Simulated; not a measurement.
# BBr: results and run times by method

BBr has 2 atoms, and is taken here as neutral and with spin multiplicity 1. A run at the CCSD(T)/def2-QZVPP level (146 basis functions) finished in 9.0 s, on 1 thread of an Arm Neoverse V1. Every run below took under a minute.

Neighbour distances: B–Br 1.85 Å. Single points, run with an electronic-structure code. Settings: def2-QZVPP (146 functions). Each run used 1 thread of an Arm Neoverse V1.

| Method | Energy (hartree) | Correlation energy (hartree) | Wall time | Notes |
| --- | --- | --- | --- | --- |
| BLYP | −2599.01250 | – | 4.2 s | unrestricted |
| PBE | −2598.56307 | – | 3.4 s | unrestricted |
| B97M-V | −2598.53678 | – | 11 s | unrestricted |
| r²SCAN | −2598.95227 | – | 18 s | unrestricted |
| HF | −2597.09322 | – | 13 s | unrestricted |
| B3LYP | −2599.02173 | – | 5.5 s | unrestricted |
| PBE0 | −2598.65159 | – | 11 s | unrestricted |
| ωB97M-V | −2598.83710 | – | 14 s | unrestricted |
| B2PLYP | −2598.55094 | – | 20 s | 15 frozen orbitals; unrestricted |
| CCSD(T) | −2597.38631 | −0.29443 | 9.0 s | 15 frozen orbitals |

No ratio to PBE is drawn for the higher levels, because of different settings or searches for a lower state. ⟨S²⟩ of the unrestricted determinant reaches 0.24, against 0.00 for a pure spin state.

The CCSD(T) run was launched with `dft run in.yaml --threads 1 --pin off --events-out ev --progress --plain --max-ram 2393MiB`.

Each time is the wall time of a single run on a host shared with other jobs, which makes it rough. The times of the program are those of a development build of December 2026. Unless noted, its times include a search for a lower state from other starts. Results belong to these settings; their convergence is not shown here.
